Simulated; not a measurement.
The cost of calculations on NiS2

The system is a crystal of composition NiS2. A run at the HSE06 level (6 atoms, 6×6×2 k mesh) took 34 s, on 4 threads of an Arm Neoverse V1. Every run below took under five minutes.

Cell: 6 atoms, space group P6_3/mmc, edges of 3.436, 3.436 and 10.035 Å, angles of 90°, 90° and 120°, 17.10 Å³ per atom. Single points with forces and stress, computed with an electronic-structure code. Settings: plane waves to 420 eV with PAW; a 6×6×2 k mesh; no spin polarisation. Each run used 4 threads of an Arm Neoverse V1.

Method  Gap (eV)  Pressure (GPa)  Largest force (eV/Å)  Wall time
PBE     none      3.4             0.190                 1.1 s
HSE06   none      0.2             0.574                 34 s

At the same numerical settings on the same kind of machine, HSE06 took about 30 times as long as PBE.

Starting cell: 6 atoms, space group P6_3/mmc, edges of 3.359, 3.359 and 9.940 Å, angles of 90°, 90° and 120°, 16.19 Å³ per atom. Relaxation of cell and atoms, computed with an electronic-structure code. Further output: fields on a grid. Settings: plane waves to 500 eV with PAW; a 12×12×2 k mesh; no spin polarisation. r²SCAN+rVV10 took 2.8 min on 2 threads of an Arm Neoverse N1. Result: relaxed volume 17.11 Å³/atom, no gap.

The HSE06 run was launched with:
    dft run input.yaml --threads 4 --pin off --max-ram 4608MiB --backend cpu --events-out ev --progress --plain --runs-dir out

Each time is the wall time of a single run on a shared host, where other jobs can slow it. The program was a development build of December 2026, and later builds may differ in speed. The results hold for the settings shown, and need not be converged.
